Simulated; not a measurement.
# What PBE and RPA@PBE cost for B3As3H12

B3As3H12 has 18 atoms, and is taken here as neutral and with spin multiplicity 1. A run at the RPA@PBE/def2-TZVP level (309 basis functions) needed 19 s, on 4 threads of an Arm Neoverse V2, building on an earlier run. Every run below took under a minute.

Neighbour distances: B–As 2.07 Å, As–H 1.51 to 1.52 Å, B–H 1.21 Å. Single points, computed with an electronic-structure code. Settings: no search from other starts. Each run used 4 threads of an Arm Neoverse V2.

| Method | Basis | Energy (hartree) | Correlation energy (hartree) | HOMO–LUMO gap (eV) | Wall time | Notes |
| --- | --- | --- | --- | --- | --- | --- |
| PBE-D4 | def2-TZVP (309 functions) | −6788.29460 | – | 5.29 | 7.0 s | started from an earlier run |
| r²SCAN-D4 | def2-TZVP (309 functions) | −6789.35863 | – | 5.78 | 16 s | started from an earlier run |
| HF | 6-31G (132 functions) | −6782.49441 | – | 13.46 | 2.5 s |  |
| B3LYP-D4 | 6-31G (132 functions) | −6788.46672 | – | 7.28 | 4.3 s |  |
| PBE0-D4 | def2-TZVP (309 functions) | −6788.52771 | – | 7.19 | 16 s | started from an earlier run |
| B2PLYP | def2-TZVP (309 functions) | −6788.20383 | – | – | 22 s | 30 frozen orbitals; started from an earlier run |
| MP2 | def2-TZVP (309 functions) | −6784.83892 | −1.18451 | – | 16 s | 30 frozen orbitals; started from an earlier run |
| RPA@PBE | def2-TZVP (309 functions) | −6785.50744 | −1.95282 | – | 19 s | 30 frozen orbitals; started from an earlier run |

No ratio to PBE-D4/def2-TZVP is drawn for the higher levels, because of different settings or a start from an earlier run.

The RPA@PBE/def2-TZVP run was launched with `dft run in.yaml --threads 4 --pin off --events-out ev --progress --plain --max-ram 4787MiB`.

Each time is the wall time of a single run on a host shared with other jobs, which makes it rough. The times of the program are those of a development build of December 2026. Results belong to these settings; their convergence is not shown here.
